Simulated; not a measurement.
# The cost of calculations on C2H3F2GaO

C2H3F2GaO (SMILES F[C]1(F)O[CH2][GaH]1) has 9 atoms, and is taken here as neutral and with spin multiplicity 1. A run at the CCSD(T)/def2-TZVPP level (245 basis functions) finished in 8.8 min, on 4 threads of an Arm Neoverse N1. Every run below took under ten minutes.

Neighbour distances include: Ga–C 2.00 to 2.04 Å, C–F 1.36 Å, C–O 1.38 to 1.44 Å, Ga–H 1.56 Å. Single points, computed with an electronic-structure code. Each one ran with 4 threads of an Arm Neoverse N1.

| Method | Basis | Energy (hartree) | Correlation energy (hartree) | HOMO–LUMO gap (eV) | Dipole (D) | Wall time | Notes |
| --- | --- | --- | --- | --- | --- | --- | --- |
| LDA | def2-TZVPP (245 functions) | −2272.35522 | – | 3.40 | – | 2.2 s |  |
| revPBE-D4 | def2-TZVPP (245 functions) | −2277.64776 | – | 3.54 | – | 3.7 s |  |
| B97M-V | def2-TZVPP (245 functions) | −2277.41474 | – | 3.87 | – | 16 s |  |
| r²SCAN-D4 | def2-TZVPP (245 functions) | −2277.70832 | – | 4.00 | 3.80 | 9.0 s | also forces |
| HSE06-D4 | def2-TZVPP (245 functions) | −2277.25540 | – | 4.83 | – | 6.5 s |  |
| PBE0-D4 | def2-TZVPP (245 functions) | −2277.27150 | – | 5.60 | – | 6.0 s |  |
| r²SCAN0-D4 | def2-TZVPP (245 functions) | −2277.63103 | – | 5.93 | – | 10 s |  |
| B2PLYP | def2-TZVPP (245 functions) | −2277.29009 | – | – | – | 11 s | 14 frozen orbitals |
| MP2 | def2-QZVPP (464 functions) | −2276.22577 | −1.61365 | – | – | 43 s | 14 frozen orbitals |
| RPA@PBE | def2-TZVPP (245 functions) | −2276.41435 | −1.95367 | – | – | 11 s | 14 frozen orbitals |
| CCSD(T) | def2-TZVPP (245 functions) | −2275.89433 | −1.33763 | – | – | 8.8 min | 14 frozen orbitals |

On like hardware and at like settings, B2PLYP/def2-TZVPP took about 4.9 times as long as LDA/def2-TZVPP, RPA@PBE/def2-TZVPP about 4.9 times and CCSD(T)/def2-TZVPP about 240 times. No ratio to LDA/def2-TZVPP is drawn for r²SCAN-D4/def2-TZVPP or MP2/def2-QZVPP, since the runs differ in settings.

The CCSD(T)/def2-TZVPP run was launched with `dft run in.yaml --threads 4 --pin off --events-out ev --progress --plain --max-ram 10444MiB`.

Each time is the wall time of a single run on a host shared with other jobs, which makes it rough. The program was a development build of December 2026, and later builds may differ in speed. Unless noted, its times include a search for a lower state from other starts. The results hold for the settings shown, and need not be converged.
